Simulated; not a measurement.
# CH3Ga at 11 levels of theory: results, times and hardware

CH3Ga has 5 atoms, and is taken here as neutral and with spin multiplicity 3, which need not be its ground state. A run at the CCSDT(Q)/cc-pVTZ level (115 basis functions) needed 26 s, on one NVIDIA H100 GPU and 2 threads of an AMD EPYC 7R13 (Zen 3). Every run below took under a minute.

Neighbour distances: Ga–C 2.04 Å, C–H 1.10 Å. Single points, run with an electronic-structure code. Settings: cc-pVTZ (115 functions); unrestricted.

| Method | Energy (hartree) | Correlation energy (hartree) | Wall time | Hardware | Notes |
| --- | --- | --- | --- | --- | --- |
| PBE | −1964.36150 | – | 6.5 s | 1 × NVIDIA H100 + 2 threads, AMD EPYC 7R13 (Zen 3) |  |
| revPBE | −1964.56495 | – | 6.0 s | 1 × NVIDIA H100 + 2 threads, AMD EPYC 7R13 (Zen 3) |  |
| r²SCAN | −1964.67599 | – | 7.5 s | 1 × NVIDIA H100 + 2 threads, AMD EPYC 7R13 (Zen 3) |  |
| HF | −1962.84154 | – | 20 s | 1 thread, AMD EPYC 7R13 (Zen 3) |  |
| B3LYP | −1964.76838 | – | 6.5 s | 1 × NVIDIA H100 + 2 threads, AMD EPYC 7R13 (Zen 3) |  |
| PBE0 | −1964.41022 | – | 6.5 s | 1 × NVIDIA H100 + 2 threads, AMD EPYC 7R13 (Zen 3) |  |
| ωB97M-V | −1964.57791 | – | 21 s | 1 × NVIDIA H100 + 2 threads, AMD EPYC 7R13 (Zen 3) |  |
| B2PLYP | −1964.25895 | – | 14 s | 1 × NVIDIA H100 + 2 threads, AMD EPYC 7R13 (Zen 3) | 15 frozen orbitals |
| RPA@PBE | −1963.22506 | −0.41474 | 14 s | 1 × NVIDIA H100 + 2 threads, AMD EPYC 7R13 (Zen 3) | 15 frozen orbitals |
| CCSD(T) | −1963.09049 | −0.24893 | 18 s | 1 × NVIDIA H100 + 2 threads, AMD EPYC 7R13 (Zen 3) | 15 frozen orbitals |
| CCSDT(Q) | −1963.09160 | −0.25004 | 26 s | 1 × NVIDIA H100 + 2 threads, AMD EPYC 7R13 (Zen 3) | 15 frozen orbitals |

No ratio to PBE is drawn for the higher levels, because of searches for a lower state. CCSDT(Q) lies 1.11 millihartree below CCSD(T).

The CCSDT(Q) run was launched with `dft run in.yaml --threads 2 --pin off --events-out ev --progress --plain --max-ram 16896MiB --backend cuda --devices 0, --max-vram 18GiB`.

Times are wall-clock times, each measured once on a host shared with other jobs, which makes it rough. Other jobs may have used the GPU too. The times of the program are those of a development build of December 2026. Unless noted, its times include a search for a lower state from other starts. The results hold for the settings shown, and need not be converged.
